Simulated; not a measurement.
What PBE and CCSD(T) cost for SiNH3S

SiNH3S has 6 atoms, and is taken here as neutral and with spin multiplicity 1. A run at the CCSD(T)/def2-TZVPP level (157 basis functions) took 6.5 s, on 2 threads of an Arm Neoverse V2.

Neighbour distances: Si–S 1.94 Å, Si–N 1.68 Å, Si–H 1.48 Å, N–H 1.01 Å. Single points, computed with an electronic-structure code. Settings: def2-TZVPP (157 functions). Hardware for each run: 2 threads of an Arm Neoverse V2.

Method     Energy (hartree)  Correlation energy (hartree)  HOMO–LUMO gap (eV)  Wall time  Notes
PBE-D4     −743.95991        –                             –                   1.3 s
r²SCAN-D4  −744.26071        –                             –                   3.2 s
B3LYP-D4   −744.39039        –                             –                   1.9 s
PBE0-D4    −744.02077        –                             5.77                1.9 s
ωB97M-V    −744.27905        –                             –                   6.0 s
CCSD(T)    −743.31533        −0.55001                      –                   6.5 s      11 frozen orbitals

At the same numerical settings on the same kind of machine, r²SCAN-D4 took about 2.4 times as long as PBE-D4, ωB97M-V about 4.6 times and CCSD(T) about 5.0 times.

Neighbour distances at the start: Si–S 1.98 Å, Si–N 1.70 Å, Si–H 1.45 Å, N–H 1.01 Å. Geometry optimisations, run with an electronic-structure code.

Method     Basis                      Energy (hartree)  Dipole (D)  Wall time  Hardware
r²SCAN-D4  def2-SVP (65 functions)    −743.94895        4.54        23 s       1 thread, AMD EPYC (Zen 3)
PBE0-D4    def2-TZVP (123 functions)  −744.01879        4.50        15 s       2 threads, Arm Neoverse V2

No ratio is drawn from the two times, since the runs differ in hardware and settings.

The CCSD(T)/def2-TZVPP run was launched with:
    dft run in.yaml --threads 2 --pin off --events-out ev --progress --plain --max-ram 4352MiB

Each time is the wall time of a single run on a shared host, where other jobs can slow it. The times of the program are those of a development build of December 2026. Unless noted, its times include a search for a lower state from other starts. Results belong to these settings; their convergence is not shown here.
